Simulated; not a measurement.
The cost of calculations on CH8N3OV

CH8N3OV (SMILES C[O][V](=[NH])([NH2])[NH2]) has 14 atoms, and is taken here as neutral and with spin multiplicity 1. A run at the CCSD(T)/def2-SVP level (141 basis functions) finished in 54 s, on 4 threads of an Arm Neoverse V1. Every run below took under a minute.

Neighbour distances include: V–O 1.76 Å, V–N 1.61 to 1.84 Å, C–O 1.39 Å, N–H 1.01 Å. Single points, computed with an electronic-structure code. Each one ran with 4 threads of an Arm Neoverse V1.

Method     Basis                       Energy (hartree)  Correlation energy (hartree)  HOMO–LUMO gap (eV)  Dipole (D)  Wall time  Notes
LDA        def2-TZVPP (331 functions)  −1222.25897       –                             3.23                –           3.3 s
revPBE-D4  def2-TZVPP (331 functions)  −1226.49616       –                             3.26                –           6.0 s
B97M-V     def2-TZVPP (331 functions)  −1226.34175       –                             3.57                –           25 s
r²SCAN-D4  def2-TZVPP (331 functions)  −1226.46483       –                             3.54                0.31        14 s       also forces
BHLYP-D4   def2-TZVPP (331 functions)  −1226.36653       –                             7.70                –           9.5 s
HSE06-D4   def2-TZVPP (331 functions)  −1226.05958       –                             4.66                –           9.0 s
PBE0-D4    def2-TZVPP (331 functions)  −1226.08219       –                             5.44                –           8.5 s
PBE-QIDH   def2-TZVPP (331 functions)  −1225.93202       –                             –                   –           19 s       10 frozen orbitals
MP2        def2-TZVPP (331 functions)  −1225.41047       −1.73309                      –                   –           16 s       10 frozen orbitals
RPA@PBE    def2-TZVPP (331 functions)  −1226.10677       −2.55055                      –                   –           21 s       10 frozen orbitals
CCSD(T)    def2-SVP (141 functions)    −1224.58056       −1.38794                      –                   –           54 s       10 frozen orbitals

On like hardware and at like settings, PBE-QIDH/def2-TZVPP took about 5.7 times as long as LDA/def2-TZVPP, MP2/def2-TZVPP about 4.9 times and RPA@PBE/def2-TZVPP about 6.4 times. No ratio to LDA/def2-TZVPP is drawn for r²SCAN-D4/def2-TZVPP or CCSD(T)/def2-SVP, since the runs differ in settings.

The CCSD(T)/def2-SVP run was launched with:
    dft run in.yaml --threads 4 --pin off --events-out ev --progress --plain --max-ram 11315MiB

Times are wall-clock times, each measured once on a host shared with other jobs, which makes it rough. The program was a development build of December 2026, and later builds may differ in speed. Unless noted, its times include a search for a lower state from other starts. Results belong to these settings; their convergence is not shown here.
